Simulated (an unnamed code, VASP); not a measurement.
# ScWAs3: PBEsol and r²SCAN

The system is a crystal of composition ScWAs3. A relaxation of cell and atoms at the r²SCAN+rVV10 level (5 atoms, 10×10×10 k mesh) finished in 4.4 min in the unnamed code, on 2 threads of an Arm Neoverse V2.

Starting cell: 5 atoms, space group I-4m2, edges of 7.418 Å, angles of 151.9°, 151.9° and 40.1°, 18.03 Å³ per atom. Relaxation of cell and atoms, computed with the unnamed code. Settings: plane waves to 500 eV with PAW; a 10×10×10 k mesh; no spin polarisation. r²SCAN+rVV10 took 4.4 min on 2 threads of an Arm Neoverse V2. Result: relaxed volume 18.29 Å³/atom, no gap.

The cell is the same as at the start above. Single point with forces and stress, run with VASP 6.6.1. Settings: plane waves to 500 eV with PAW (As, Sc_sv, W_sv); a 6×6×6 k mesh; no spin polarisation; PBEsol. Result: no gap, pressure 0.5 GPa, largest force 0.011 eV/Å.

The r²SCAN+rVV10 run was launched with `dft run input.yaml --threads 2 --pin off --max-ram 2211MiB --backend cpu --events-out ev --progress --plain --runs-dir out`.

Each time is the wall time of a single run on a host shared with other jobs, which makes it rough. The times of the unnamed code are those of a development build of December 2026. The results hold for the settings shown, and need not be converged.
